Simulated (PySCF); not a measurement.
# What CAM-B3LYP and PBE0 cost for C8H14N2Si

C8H14N2Si (SMILES [SiH3]n1cnc(C2CCCC2)c1) has 25 atoms, and is taken here as neutral and with spin multiplicity 1. A run at the PBE0/def2-SVP level (228 basis functions) needed 22 s in PySCF, on 1 thread of an AMD EPYC 7B13 (Zen 3). Every run below took under a minute.

Neighbour distances include: Si–N 1.75 Å, C–N 1.30 to 1.40 Å, C–C 1.36 to 1.55 Å, Si–H 1.45 Å. NMR calculation, computed with PySCF 2.14.0 (with in-house routines). Settings: 6-31G* (186 functions); density fitting. CAM-B3LYP took 50 s on 1 thread of an AMD EPYC 7B13 (Zen 3). Result: mean C shielding 124.8 ppm, mean H shielding 28.96 ppm, HOMO–LUMO gap 8.92 eV.

Another geometry was used too. Neighbour distances include: Si–N 1.75 Å, C–N 1.29 to 1.38 Å, C–C 1.36 to 1.54 Å, Si–H 1.46 Å. Single point, run with PySCF 2.14.0 (with in-house routines). Settings: def2-SVP (228 functions); density fitting. PBE0 took 22 s on 1 thread of an AMD EPYC 7B13 (Zen 3). Result: energy −711.27466 hartree, HOMO–LUMO gap 6.80 eV, dipole 3.03 D.

Each time is the wall time of a single run on a host shared with other jobs, which makes it rough. Results belong to these settings; their convergence is not shown here.
